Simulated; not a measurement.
# Ge5H4: results and run times by method

Ge5H4 has 9 atoms, and is taken here as neutral and with spin multiplicity 3, which need not be its ground state. A run at the PBE0-D4/def2-TZVP level (264 basis functions) finished in 36 s, on 4 threads of an Arm Neoverse V1.

Neighbour distances: Ge–Ge 2.47 to 2.82 Å, Ge–H 1.52 to 1.66 Å. Single points, computed with an electronic-structure code. Settings: def2-TZVP (264 functions); unrestricted; no search from other starts. Each run used 4 threads of an Arm Neoverse V1.
- PBE-D4 (started from an earlier run): 12 s; energy −10385.83077 hartree
- PBE0-D4: 36 s; energy −10386.08216 hartree

No cost ratio is given, since the runs differ in settings.

The PBE0-D4 run was launched with `dft run in.yaml --threads 4 --pin off --events-out ev --progress --plain --max-ram 4787MiB`.

Each time is the wall time of a single run on a shared host, where other jobs can slow it. The times of the program are those of a development build of December 2026. Results belong to these settings; their convergence is not shown here.
